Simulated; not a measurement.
# What r²SCAN and CCSD(T) cost for BSiH5SF

BSiH5SF has 9 atoms, and is taken here as neutral and with spin multiplicity 2. A run at the CCSD(T)/def2-SVP level (89 basis functions) took 6.9 s, on 2 threads of an Intel Xeon 6975P-C (Granite Rapids).

Neighbour distances include: B–S 1.86 Å, B–Si 2.20 Å, B–F 1.35 Å, S–H 1.35 Å. Single points, run with an electronic-structure code. Settings: unrestricted. Each one ran with 2 threads of an Intel Xeon 6975P-C (Granite Rapids).

| Method | Basis | Energy (hartree) | Correlation energy (hartree) | Wall time | Notes |
| --- | --- | --- | --- | --- | --- |
| MP2 | def2-TZVPP (216 functions) | −814.25156 | −0.66560 | 3.6 s | 12 frozen orbitals |
| CCSD(T) | def2-SVP (89 functions) | −813.77037 | −0.58043 | 6.9 s | 12 frozen orbitals |

No ratio is drawn from the two times, since the runs differ in settings.

Another geometry was used too. Neighbour distances include: B–S 1.89 Å, B–Si 2.12 Å, B–F 1.36 Å, S–H 1.33 Å. Single point, computed with an electronic-structure code. Settings: def2-SVP (89 functions); unrestricted; no search from other starts. r²SCAN-D4 took 1.3 s on 2 threads of an Intel Xeon 6975P-C (Granite Rapids). Result: energy −814.97042 hartree.

The CCSD(T)/def2-SVP run was launched with `dft run input.yaml --threads 2 --pin off --max-ram 4350MiB --events-out events.jsonl --progress --plain --runs-dir runs`.

Each time is the wall time of a single run on a shared host, where other jobs can slow it. The program was a development build of December 2026, and later builds may differ in speed. Unless noted, its times include a search for a lower state from other starts. The results hold for the settings shown, and need not be converged.
